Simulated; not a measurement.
# The cost of calculations on KCaBr3

The system is a crystal of composition KCaBr3. A relaxation of cell and atoms at the r²SCAN+rVV10 level (10 atoms, 4×4×4 k mesh) finished in 2.4 min, on 4 threads of an Arm Neoverse V2. Every run below took under five minutes.

Starting cell: 10 atoms, space group R-3, edges of 7.551, 7.551 and 8.363 Å, angles of 90°, 116.8° and 120°, 35.25 Å³ per atom. Relaxation of cell and atoms, run with an electronic-structure code. Further output: fields on a grid. Settings: plane waves to 500 eV with PAW; a 4×4×4 k mesh; no spin polarisation. r²SCAN+rVV10 took 2.4 min on 4 threads of an Arm Neoverse V2. Result: relaxed volume 35.16 Å³/atom, gap 5.37 eV.

Starting cell: 10 atoms, edges of 7.362, 7.362 and 8.037 Å, angles of 90.4°, 116.8° and 119.3°, 32.43 Å³ per atom. Relaxation of cell and atoms, run with an electronic-structure code. Settings: plane waves to 420 eV with PAW; a 4×4×4 k mesh; no spin polarisation. PBEsol took 73 s on 4 threads of an Arm Neoverse V2. Result: relaxed volume 35.25 Å³/atom, gap 4.70 eV.

The r²SCAN+rVV10 run was launched with `dft run input.yaml --threads 4 --pin off --max-ram 4608MiB --backend cpu --events-out ev --progress --plain --runs-dir out`.

Each time is the wall time of a single run on a shared host, where other jobs can slow it. The times of the program are those of a development build of December 2026. Gaps are read on the k mesh, which can miss the band edges. The results hold for the settings shown, and need not be converged.
